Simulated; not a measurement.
# What HF and r²SCAN cost for C5H2BrNSe

C5H2BrNSe (SMILES C#Cc1[se]ncc1Br) has 10 atoms, and is taken here as neutral and with spin multiplicity 1. A run at the r²SCAN-D4/def2-SVP level (158 basis functions) finished in 2.8 s, on 4 threads of an Arm Neoverse V1. Every run below took under ten seconds.

Neighbour distances include: C–Br 1.89 Å, N–Se 1.78 Å, C–Se 1.87 Å, C–N 1.30 Å. Single points, run with an electronic-structure code. Each one ran with 4 threads of an Arm Neoverse V1.

| Method | Basis | Energy (hartree) | Wall time | Notes |
| --- | --- | --- | --- | --- |
| r²SCAN-D4 | def2-SVP (158 functions) | −5221.16221 | 2.8 s | no search from other starts |
| HF | STO-3G (68 functions) | −5160.03047 | 0.50 s |  |

No cost ratio is given, since the runs differ in settings.

The r²SCAN-D4/def2-SVP run was launched with `dft run input.yaml --threads 4 --pin off --max-ram 7830MiB --events-out events.jsonl --progress --plain --runs-dir runs`.

Times are wall-clock times, each measured once on a shared host, where other jobs can slow it. The program was a development build of December 2026, and later builds may differ in speed. Unless noted, its times include a search for a lower state from other starts. Results belong to these settings; their convergence is not shown here.
